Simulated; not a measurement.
# How long does CCSD(T) take for C5H3FO?

C5H3FO (SMILES C#CC(C=O)=CF) has 10 atoms, and is taken here as neutral and with spin multiplicity 1. A run at the CCSD(T)/def2-SVP level (113 basis functions) finished in 18 s, on 2 threads of an Intel Xeon at 2.7 GHz. Every run below took under a minute.

Neighbour distances: C–F 1.32 Å, C–O 1.20 Å, C–C 1.21 to 1.49 Å, C–H 1.07 to 1.12 Å. Single points, run with an electronic-structure code. Hardware for each run: 2 threads of an Intel Xeon at 2.7 GHz.

| Method | Basis | Energy (hartree) | Correlation energy (hartree) | Wall time | Notes |
| --- | --- | --- | --- | --- | --- |
| MP2 | def2-TZVPP (259 functions) | −366.66470 | −1.23652 | 11 s | 7 frozen orbitals |
| CCSD(T) | def2-SVP (113 functions) | −366.06062 | −1.06425 | 18 s | 7 frozen orbitals |

No ratio is drawn from the two times, since the runs differ in settings.

Another geometry was used too. Neighbour distances: C–F 1.33 Å, C–O 1.20 Å, C–C 1.20 to 1.48 Å, C–H 1.05 to 1.11 Å. Single point, computed with an electronic-structure code. Settings: def2-SVP (113 functions); no search from other starts. r²SCAN-D4 took 1.6 s on 2 threads of an Intel Xeon at 2.7 GHz. Result: energy −366.81772 hartree.

The CCSD(T)/def2-SVP run was launched with `dft run input.yaml --threads 2 --pin off --max-ram 4350MiB --events-out events.jsonl --progress --plain --runs-dir runs`.

Times are wall-clock times, each measured once on a host shared with other jobs, which makes it rough. The program was a development build of December 2026, and later builds may differ in speed. Unless noted, its times include a search for a lower state from other starts. The results hold for the settings shown, and need not be converged.
